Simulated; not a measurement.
Timings for Be2O3: PBE, CCSD(T) and more

Be2O3 has 5 atoms, and is taken here with a charge of −1 and with spin multiplicity 2. A run at the CCSD(T)/def2-TZVPPD level (164 basis functions) needed 7.0 min, on 4 threads of an Arm Neoverse V2, building on an earlier run. Every run below took under ten minutes.

Neighbour distances: Be–O 1.43 to 1.44 Å. Single points, computed with an electronic-structure code. Settings: unrestricted; no search from other starts. Hardware for each run: 4 threads of an Arm Neoverse V2.

Method      Basis                        Energy (hartree)  Correlation energy (hartree)  Wall time  Notes
PBE-D4      def2-TZVPD (164 functions)   −255.17420        –                             9.5 s      started from an earlier run
r²SCAN-D4   def2-TZVPD (164 functions)   −255.32986        –                             62 s       started from an earlier run; also forces
HF          6-31G (45 functions)         −253.95247        –                             0.30 s
B3LYP-D4    def2-TZVPD (164 functions)   −255.48008        –                             11 s       started from an earlier run
PBE0-D4     def2-TZVPD (164 functions)   −255.14780        –                             9.0 s      started from an earlier run
r²SCAN0-D4  def2-TZVPD (164 functions)   −255.27085        –                             9.5 s      started from an earlier run
PBE-QIDH    def2-TZVPD (164 functions)   −255.10325        –                             39 s       3 frozen orbitals; started from an earlier run
MP2         def2-TZVPD (164 functions)   −254.95237        −0.82898                      9.0 s      3 frozen orbitals; started from an earlier run
RPA@PBE     def2-TZVPD (164 functions)   −255.41023        −1.39084                      24 s       3 frozen orbitals; started from an earlier run
CCSD(T)     def2-TZVPPD (164 functions)  −254.99173        −0.86835                      7.0 min    3 frozen orbitals; started from an earlier run

No ratio to PBE-D4/def2-TZVPD is drawn for the higher levels, because of different settings or a start from an earlier run.

The CCSD(T)/def2-TZVPPD run was launched with:
    dft run in.yaml --threads 4 --pin off --events-out ev --progress --plain --max-ram 3916MiB

Each time is the wall time of a single run on a shared host, where other jobs can slow it. The times of the program are those of a development build of December 2026. Results belong to these settings; their convergence is not shown here.
